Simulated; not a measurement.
# How long does CCSD(T) take for CHBNSe?

CHBNSe (SMILES [NH+]#CB=[Se]) has 5 atoms, and is taken here with a charge of +1 and with spin multiplicity 1. A run at the CCSD(T)/def2-TZVPP level (155 basis functions) finished in 43 s, on 1 thread of an AMD EPYC (Zen 3). Every run below took under a minute.

Neighbour distances: B–Se 1.72 Å, C–N 1.15 Å, B–C 1.50 Å, N–H 1.01 Å. Single points, run with an electronic-structure code. Hardware for each run: 1 thread of an AMD EPYC (Zen 3).
- PBE0 (def2-TZVPD, 177 functions; also forces): 17 s; energy −2519.15952 hartree, HOMO–LUMO gap 4.65 eV
- CCSD(T) (def2-TZVPP, 155 functions; 12 frozen orbitals): 43 s; energy −2517.90758 hartree, correlation energy −0.73332 hartree

No ratio is drawn from the two times, since the runs differ in settings.

Another geometry was used too. Neighbour distances: B–Se 1.70 Å, C–N 1.16 Å, B–C 1.45 Å, N–H 1.00 Å. Single point, computed with an electronic-structure code. Settings: def2-SVP (79 functions); no search from other starts. r²SCAN-D4 took 3.0 s on 1 thread of an AMD EPYC (Zen 3). Result: energy −2519.09268 hartree, HOMO–LUMO gap 3.23 eV.

The CCSD(T)/def2-TZVPP run was launched with `dft run input.yaml --threads 1 --pin off --max-ram 2610MiB --events-out events.jsonl --progress --plain --runs-dir runs`.

Each time is the wall time of a single run on a host shared with other jobs, which makes it rough. The times of the program are those of a development build of December 2026. Unless noted, its times include a search for a lower state from other starts. Results belong to these settings; their convergence is not shown here.
